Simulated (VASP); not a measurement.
# What PBE and r²SCAN cost for Ti5Si2S

The system is a crystal of composition Ti5Si2S. A run at the r²SCAN level (8 atoms, 8×8×8 k mesh) took 26 min in VASP, with 1 MPI rank on an Intel Xeon.

Cell: 8 atoms, space group I4/mmm, edges of 5.634 Å, angles of 102°, 102° and 125.6°, 16.16 Å³ per atom. Single points with forces and stress, computed with VASP 6.6.1. Settings: an 8×8×8 k mesh; no spin polarisation.

| Method | Basis | Gap (eV) | Pressure (GPa) | Largest force (eV/Å) | Wall time | Hardware | Notes |
| --- | --- | --- | --- | --- | --- | --- | --- |
| PBE | PAW (S, Si, Ti_sv), 500 eV | none | −0.1 | 0.019 | 5.4 min | 1 MPI rank, AMD EPYC (Zen 5) |  |
| r²SCAN | PAW (S, Si, Ti_sv), 550 eV | none | −0.5 | 0.044 | 26 min | 1 MPI rank, Intel Xeon | also fields on a grid |

No ratio is drawn from the two times, since the runs differ in hardware and settings. The time of r²SCAN includes a first step with PBE, which took 8.0 min.

Each step of the r²SCAN run was launched with `mpirun -np 1 vasp_std > vasp.out`.

Times are wall-clock times, each measured once on a host shared with other jobs, which makes it rough. The results hold for the settings shown, and need not be converged.
